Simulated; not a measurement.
# How long does r²SCAN take for LiSi47O95?

The system is a supercell of composition LiSi47O95. A run at the r²SCAN level (143 atoms, 1×1×1 k mesh) took 58 s, on 8 threads of an Intel Xeon 6975P-C (Granite Rapids). Every run below took under a minute.

Cell: 143 atoms, edges of 11.362, 14.372 and 14.189 Å, angles of 90°, 90° and 108.4°, 15.37 Å³ per atom. Single points with forces, run with an electronic-structure code. Settings: a 1×1×1 k mesh; spin-polarised; total moment held. Hardware for each run: 8 threads of an Intel Xeon 6975P-C (Granite Rapids).
- PBE (plane waves to 420 eV with PAW (an earlier set); started from an earlier run): 11 s; gap 0.24 eV, largest force 0.030 eV/Å, net moment 1.00 μB
- r²SCAN (plane waves to 500 eV with PAW (an earlier set)): 58 s; gap 0.28 eV, largest force 0.517 eV/Å, net moment 1.00 μB

No ratio is drawn from the two times, since the runs differ in settings.

The r²SCAN run was launched with `dft run input.yaml --threads 8 --pin off --max-ram 19783MiB --backend cpu --events-out ev --progress --plain --runs-dir out`.

Each time is the wall time of a single run on a host shared with other jobs, which makes it rough. The times of the program are those of a development build of December 2026. With spin, its times can include a search for a lower state. Gaps lie between the cell's highest filled and lowest empty level on the k mesh. The results hold for the settings shown, and need not be converged.
